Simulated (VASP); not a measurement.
Timings for TiNiSn: PBE, r²SCAN and more

The system is a crystal of composition TiNiSn. A relaxation of cell and atoms at the r²SCAN level (3 atoms, 12×12×12 k mesh) needed 10 min in VASP, with 1 MPI rank on an Intel Xeon Platinum 8488C (Sapphire Rapids).

Starting cell: 3 atoms, space group F-43m, edges of 4.177 Å, angles of 60°, 17.17 Å³ per atom. Relaxations of cell and atoms, run with VASP 6.6.1. Settings: plane waves to 600 eV with PAW (Ni, Sn_d, Ti_sv); a 12×12×12 k mesh; no spin polarisation.

Method  Relaxed volume (Å³/atom)  Gap (eV)  Wall time  Hardware
LDA     16.38                     0.46      2.2 min    1 MPI rank, Intel Xeon 6975P-C (Granite Rapids)
PBE     17.55                     0.43      3.0 min    1 MPI rank, Intel Xeon 6975P-C (Granite Rapids)
r²SCAN  17.20                     0.52      10 min     1 MPI rank, Intel Xeon Platinum 8488C (Sapphire Rapids)

No ratio to PBE is drawn for r²SCAN, since the runs differ in hardware. The cell relaxes to 17.20 Å³ per atom with r²SCAN, against 17.55 with PBE. A busy host probably lengthened the run of r²SCAN.

The r²SCAN run was launched with:
    mpirun -np 1 vasp_std > vasp.out

Times are wall-clock times, each measured once on a shared host, where other jobs can slow it. Gaps are read on the k mesh, which can miss the band edges. Results belong to these settings; their convergence is not shown here.
